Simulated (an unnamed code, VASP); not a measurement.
Timings for CaSi15C15: PBE and more

The system is a supercell of composition CaSi15C15 with a charge of +2 per cell.

Cell: 31 atoms, edges of 7.586 Å, angles of 109.5°, 10.84 Å³ per atom. Single points with forces, run with the unnamed code. Settings: a 1×1×1 shifted k mesh; spin-polarised; total moment held. Each one ran with 8 threads of an Arm Neoverse V1.

Method  Basis                         Gap (eV)  Largest force (eV/Å)  Net moment (μB)  Wall time
LDA     PAW (an earlier set), 420 eV  0.51      0.142                 2.00             5.0 s
PBE     PAW (an earlier set), 550 eV  0.70      0.011                 2.00             7.8 s
r²SCAN  PAW (an earlier set), 500 eV  0.84      0.134                 2.00             12 s

No ratio to PBE is drawn for r²SCAN, since the runs differ in settings.

Cell: 31 atoms, edges of 7.586 Å, angles of 109.5°, 10.84 Å³ per atom. Its atoms' positions may differ from those above. Single point with forces, stress and fields on a grid, run with VASP 6.6.1. Settings: plane waves to 520 eV with PAW (C, Ca_sv, Si); a 1×1×1 shifted k mesh; no spin polarisation; PBE0 (PRECFOCK = Fast). Result: largest force 8.230 eV/Å.

The forces show that the atoms are well away from equilibrium.

Each step of the PBE0 run was launched with:
    mpirun -np 1 vasp_std > vasp.out

Each time is the wall time of a single run on a shared host, where other jobs can slow it. The times of the unnamed code are those of a development build of December 2026. With spin, its times can include a search for a lower state. Gaps lie between the cell's highest filled and lowest empty level on the k mesh. The 1×1×1 mesh is coarse, and a denser one would cost more. Results belong to these settings; their convergence is not shown here.
